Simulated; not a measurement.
What PBE0 and CCSD(T) cost for CH4LiNaSi

CH4LiNaSi has 8 atoms, and is taken here as neutral and with spin multiplicity 1. A run at the CCSD(T)/def2-TZVP level (138 basis functions) took 36 s, on 1 thread of an Arm Neoverse V2. Every run below took under a minute.

Neighbour distances include: Na–Si 3.05 Å, Si–C 1.77 Å, Na–C 2.61 Å, Li–Si 2.59 Å. Single points, computed with an electronic-structure code. Each run used 1 thread of an Arm Neoverse V2.

Method   Basis                       Energy (hartree)  Correlation energy (hartree)  HOMO–LUMO gap (eV)  Dipole (D)  Wall time  Notes
PBE0     def2-TZVPD (168 functions)  −499.51280        –                             4.67                3.19        8.7 s      also forces
CCSD(T)  def2-TZVP (138 functions)   −498.98914        −0.57429                      –                   –           36 s       7 frozen orbitals

No ratio is drawn from the two times, since the runs differ in settings.

The CCSD(T)/def2-TZVP run was launched with:
    dft run input.yaml --threads 1 --pin off --max-ram 2610MiB --events-out events.jsonl --progress --plain --runs-dir runs

Each time is the wall time of a single run on a host shared with other jobs, which makes it rough. The times of the program are those of a development build of December 2026. Unless noted, its times include a search for a lower state from other starts. The results hold for the settings shown, and need not be converged.
